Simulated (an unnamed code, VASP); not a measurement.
# What r²SCAN cost for GaGeCl5

The system is a crystal of composition GaGeCl5. A relaxation of cell and atoms at the r²SCAN+rVV10 level (7 atoms, 6×6×6 k mesh) finished in 73 s in the unnamed code, on 4 threads of an Arm Neoverse V2.

Starting cell: 7 atoms, space group Immm, edges of 6.639 Å, angles of 138.4°, 108.6° and 86.2°, 25.31 Å³ per atom. Relaxation of cell and atoms, run with the unnamed code. Settings: plane waves to 500 eV with PAW; a 6×6×6 k mesh; no spin polarisation. r²SCAN+rVV10 took 73 s on 4 threads of an Arm Neoverse V2. Result: relaxed volume 25.42 Å³/atom, gap 1.69 eV.

The cell is the same as at the start above. Single point with forces and stress, run with VASP 6.6.1. Settings: plane waves to 500 eV with PAW (Cl, Ga_d, Ge_d); a 6×6×6 k mesh; no spin polarisation; PBEsol. Result: gap 1.21 eV, pressure −0.1 GPa.

The r²SCAN+rVV10 run was launched with `dft run input.yaml --threads 4 --pin off --max-ram 4608MiB --backend cpu --events-out ev --progress --plain --runs-dir out`.

Each time is the wall time of a single run on a host shared with other jobs, which makes it rough. The times of the unnamed code are those of a development build of December 2026. Gaps are read on the k mesh, which can miss the band edges. Results belong to these settings; their convergence is not shown here.
